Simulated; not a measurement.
# The cost of calculations on ZnSnSiH2F

ZnSnSiH2F has 6 atoms, and is taken here as neutral and with spin multiplicity 2. A run at the r²SCAN-D4/def2-SVP level (99 basis functions) finished in 2.5 s, on 2 threads of an Intel Xeon 6975P-C (Granite Rapids). Every run below took under a minute.

Neighbour distances: Sn–Si 2.90 Å, Sn–F 2.27 Å, Zn–Si 2.43 Å, Si–H 1.52 Å. No bond of normal length joins ZnSnSiHF and H, which come within 2.13 Å. Single points, computed with an electronic-structure code. Settings: unrestricted. Each run used 2 threads of an Intel Xeon 6975P-C (Granite Rapids).
- r²SCAN-D4 (def2-SVP, 99 functions; no search from other starts; core potential): 2.5 s; energy −2383.70495 hartree
- HF (STO-3G, 61 functions): 23 s; energy −8105.38165 hartree

No ratio is drawn from the two times, since the runs differ in settings. ⟨S²⟩ of the unrestricted determinant reaches 2.85, against 0.75 for a pure spin state.

The r²SCAN-D4/def2-SVP run was launched with `dft run input.yaml --threads 2 --pin off --max-ram 4350MiB --events-out events.jsonl --progress --plain --runs-dir runs`.

Each time is the wall time of a single run on a host shared with other jobs, which makes it rough. The times of the program are those of a development build of December 2026. Unless noted, its times include a search for a lower state from other starts. The results hold for the settings shown, and need not be converged.
